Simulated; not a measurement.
# What PBE and HSE06 cost for CuSi216

The system is a supercell of composition CuSi216. A run at the HSE06 level (217 atoms, 1×1×1 shifted k mesh) needed 9.0 min, on one NVIDIA GB200 GPU and 8 threads of an Arm Neoverse V2.

Cell: 217 atoms, edges of 16.298 Å, angles of 90°, 19.95 Å³ per atom. Single point with forces, populations and analysis of states, computed with an electronic-structure code. Settings: plane waves to 420 eV with PAW; a 1×1×1 shifted k mesh; spin-polarised; symmetry off. HSE06 took 9.0 min on one NVIDIA GB200 GPU and 8 threads of an Arm Neoverse V2. Result: largest force 0.094 eV/Å.

At one k point in this cell, the results of HSE06 may be off.

Another structure of this composition, at the start: 217 atoms, edges of 16.409 Å, angles of 90°, 20.36 Å³ per atom. Relaxation of the atoms, run with an electronic-structure code. Settings: plane waves to 420 eV with PAW (an earlier set); a 1×1×1 k mesh; spin-polarised; total moment held. PBE took 2.7 min on 8 threads of an Intel Xeon 6975P-C (Granite Rapids). Result: gap 0.05 eV, net moment 1.00 μB.

The HSE06 run was launched with `dft run in.yaml --threads 8 --pin off --max-ram 118750MiB --runs-dir r --events-out ev --progress --plain --backend cuda --devices 0, --max-vram 170GiB`.

Each time is the wall time of a single run on a shared host, where other jobs can slow it. Other jobs may have used the GPU too. The times of the program are those of a development build of December 2026. With spin, its times can include a search for a lower state. Gaps lie between the cell's highest filled and lowest empty level on the k mesh. The results hold for the settings shown, and need not be converged.
